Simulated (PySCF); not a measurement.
# C4H9ClSi2 at 2 levels of theory: results, times and hardware

C4H9ClSi2 (SMILES CC(Cl)[SiH2]C#C[SiH3]) has 16 atoms, and is taken here as neutral and with spin multiplicity 1. An NMR calculation at the PBE0/pcSseg-1 level (185 basis functions) finished in 42 s in PySCF, on 1 thread of an Arm Neoverse N1.

Neighbour distances include: C–Cl 1.80 Å, Si–C 1.85 to 1.92 Å, C–C 1.21 to 1.52 Å, Si–H 1.46 to 1.47 Å. NMR calculations with field gradients, computed with PySCF 2.14.0 (with in-house routines). Settings: density fitting.

| Method | Basis | Mean C shielding (ppm) | Mean H shielding (ppm) | HOMO–LUMO gap (eV) | Wall time | Hardware |
| --- | --- | --- | --- | --- | --- | --- |
| KT3 | 6-31G* (128 functions) | 129.6 | 29.17 | 5.10 | 33 s | 1 thread, AMD EPYC 7B13 (Zen 3) |
| PBE0 | pcSseg-1 (185 functions) | 111.2 | 28.37 | 7.08 | 42 s | 1 thread, Arm Neoverse N1 |

No ratio is drawn from the two times, since the runs differ in hardware and settings.

Each time is the wall time of a single run on a host shared with other jobs, which makes it rough. Results belong to these settings; their convergence is not shown here.
